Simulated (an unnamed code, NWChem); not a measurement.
# What CCSD(T) cost for C3H4O2

C3H4O2 (SMILES O=CC1CO1) has 9 atoms, and is taken here as neutral and with spin multiplicity 1. A run at the CCSD(T)/def2-SVP level (90 basis functions) needed 3.0 s in the unnamed code, on 4 threads of an Arm Neoverse V1.

Neighbour distances: C–O 1.20 to 1.42 Å, C–C 1.47 to 1.48 Å, C–H 1.09 to 1.11 Å. Single points with forces, computed with NWChem 7.3.0. Each run used 1 thread of an Intel Xeon Platinum 8259CL (Cascade Lake).
- SVWN5 (6-31G): energy −264.85984 hartree
- HF (3-21G, 53 functions): energy −264.08274 hartree, HOMO–LUMO gap 15.21 eV, dipole 2.79 D
- B3LYP (6-31G*, 78 functions): energy −267.10018 hartree, HOMO–LUMO gap 6.09 eV, dipole 2.42 D

No ratio to SVWN5/6-31G is drawn for B3LYP/6-31G*, since the runs differ in settings.

Another geometry was used too. Neighbour distances: C–O 1.21 to 1.43 Å, C–C 1.49 to 1.50 Å, C–H 1.11 to 1.13 Å. Single points, computed with the unnamed code. Hardware for each run: 4 threads of an Arm Neoverse V1.
- MP2 (def2-TZVPP, 211 functions; 5 frozen orbitals): 2.0 s; energy −266.64577 hartree, correlation energy −0.94739 hartree
- CCSD(T) (def2-SVP, 90 functions; 5 frozen orbitals): 3.0 s; energy −266.20211 hartree, correlation energy −0.81926 hartree

No cost ratio is given, since the runs differ in settings.

The CCSD(T)/def2-SVP run was launched with `dft run input.yaml --threads 4 --pin off --max-ram 8700MiB --events-out events.jsonl --progress --plain --runs-dir runs`.

Each time is the wall time of a single run on a host shared with other jobs, which makes it rough. The times of the unnamed code are those of a development build of December 2026. Unless noted, its times include a search for a lower state from other starts. The results hold for the settings shown, and need not be converged.
